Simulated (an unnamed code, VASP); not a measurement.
# Cs3As: results and run times by method

The system is a crystal of composition Cs3As. A run at the G₀W₀@PBE level (4 atoms, 4×4×4 k mesh) needed 10 min in the unnamed code, on 2 threads of an Arm Neoverse V2.

Cell: 4 atoms, space group Fm-3m, edges of 6.251 Å, angles of 60°, 43.19 Å³ per atom. Single points, computed with the unnamed code. Settings: no spin polarisation.

| Method | Basis | k mesh | Gap (eV) | Pressure (GPa) | Wall time | Hardware | Notes |
| --- | --- | --- | --- | --- | --- | --- | --- |
| PBE | PAW, 420 eV | 6×6×6 | 0.73 | 0.6 | 17 s | 2 threads, Intel Xeon at 2.5 GHz (Skylake/Cascade Lake) | also forces, stress, bands on a path and fields on a grid |
| r²SCAN | PAW, 500 eV | 4×4×4 | 1.24 | 0.0 | 4.0 s | 2 threads, Arm Neoverse V1 | also forces and stress |
| HSE06 | PAW, 420 eV | 4×4×4 | 1.33 | 0.2 | 8.8 min | 2 threads, Intel Xeon at 2.5 GHz (Skylake/Cascade Lake) | also forces, stress and bands on a path |
| PBE0 | PAW, 420 eV | 4×4×4 | 1.92 | 0.2 | 8.3 min | 2 threads, Intel Xeon at 2.5 GHz (Skylake/Cascade Lake) | also forces, stress and bands on a path |
| G₀W₀@PBE | PAW, 420 eV | 4×4×4 | 1.43 | – | 10 min | 2 threads, Arm Neoverse V2 | 649 empty bands; screening to 140 eV; contour deformation |

No ratio to PBE is drawn for the higher levels, since the runs differ in hardware or settings. The 1.43 eV of G₀W₀@PBE is a quasiparticle gap; its starting point has 0.73 eV.

Starting cell: 4 atoms, space group Fm-3m, edges of 6.357 Å, angles of 60°, 45.40 Å³ per atom. Relaxations of cell and atoms, computed with VASP 6.6.1. Settings: a 4×4×4 k mesh; no spin polarisation. Hardware for each run: 1 MPI rank on an Intel Xeon 6975P-C (Granite Rapids).

| Method | Basis | Relaxed volume (Å³/atom) | Gap (eV) |
| --- | --- | --- | --- |
| LDA | PAW (As, Cs_sv), 500 eV | 38.41 | 0.71 |
| r²SCAN | PAW (As, Cs_sv), 550 eV | 43.60 | 1.21 |

No cost ratio is given, since the runs differ in settings.

The G₀W₀@PBE run was launched with `dft run input.yaml --threads 2 --pin off --max-ram 3686MiB --backend cpu --events-out ev --progress --plain --runs-dir out`.

Each time is the wall time of a single run on a host shared with other jobs, which makes it rough. The unnamed code was a development build of December 2026, and later builds may differ in speed. Gaps are read on the k mesh, which can miss the band edges. Results belong to these settings; their convergence is not shown here.
